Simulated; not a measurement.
# Timings for CH5FO2Si: PBE, CCSD(T) and more

CH5FO2Si (SMILES O[SiH2]OCF) has 10 atoms, and is taken here as neutral and with spin multiplicity 1. A run at the CCSD(T)/def2-TZVPP level (236 basis functions) needed 3.5 min, on 4 threads of an Arm Neoverse N1. Every run below took under five minutes.

Neighbour distances include: Si–O 1.64 to 1.65 Å, C–F 1.38 Å, C–O 1.37 Å, Si–H 1.48 Å. Single points, run with an electronic-structure code. Each run used 4 threads of an Arm Neoverse N1.

| Method | Basis | Energy (hartree) | Correlation energy (hartree) | HOMO–LUMO gap (eV) | Dipole (D) | Wall time | Notes |
| --- | --- | --- | --- | --- | --- | --- | --- |
| PBE-D4 | def2-TZVPP (236 functions) | −580.66409 | – | 6.69 | 2.37 | 3.4 s | also forces |
| r²SCAN-D4 | def2-TZVPP (236 functions) | −580.95746 | – | 7.62 | 2.45 | 7.0 s | also forces |
| PBE0-D4 | def2-TZVPP (236 functions) | −580.69789 | – | 9.20 | – | 3.9 s |  |
| ωB97M-V | def2-TZVPP (236 functions) | −581.01113 | – | 13.12 | 2.48 | 15 s | also forces |
| ωB97X-V | def2-TZVPP (236 functions) | −580.97991 | – | 13.65 | – | 9.5 s |  |
| B2PLYP | def2-TZVPP (236 functions) | −580.81815 | – | – | – | 7.0 s | 9 frozen orbitals |
| MP2 | def2-QZVPP (448 functions) | −580.23296 | −1.09831 | – | – | 27 s | 9 frozen orbitals |
| CCSD(T) | def2-TZVPP (236 functions) | −580.18799 | −1.07654 | – | – | 3.5 min | 9 frozen orbitals |

At the same numerical settings on the same kind of machine, r²SCAN-D4/def2-TZVPP took about 2.1 times as long as PBE-D4/def2-TZVPP, and ωB97M-V/def2-TZVPP about 4.3 times. No ratio to PBE-D4/def2-TZVPP is drawn for the other higher levels, since the runs differ in settings.

Neighbour distances at the start include: Si–O 1.67 to 1.69 Å, C–F 1.38 Å, C–O 1.38 Å, Si–H 1.50 Å. Geometry optimisations, run with an electronic-structure code.

| Method | Basis | Energy (hartree) | Dipole (D) | Wall time | Hardware |
| --- | --- | --- | --- | --- | --- |
| r²SCAN-D4 | def2-SVP (99 functions) | −580.48370 | 2.37 | 4.4 min | 1 thread, Arm Neoverse V1 |
| PBE0-D4 | def2-TZVP (191 functions) | −580.69519 | 2.50 | 2.8 min | 4 threads, Arm Neoverse N1 |

No ratio is drawn from the two times, since the runs differ in hardware and settings.

The CCSD(T)/def2-TZVPP run was launched with `dft run in.yaml --threads 4 --pin off --events-out ev --progress --plain --max-ram 10444MiB`.

Each time is the wall time of a single run on a host shared with other jobs, which makes it rough. The times of the program are those of a development build of December 2026. Unless noted, its times include a search for a lower state from other starts. The results hold for the settings shown, and need not be converged.
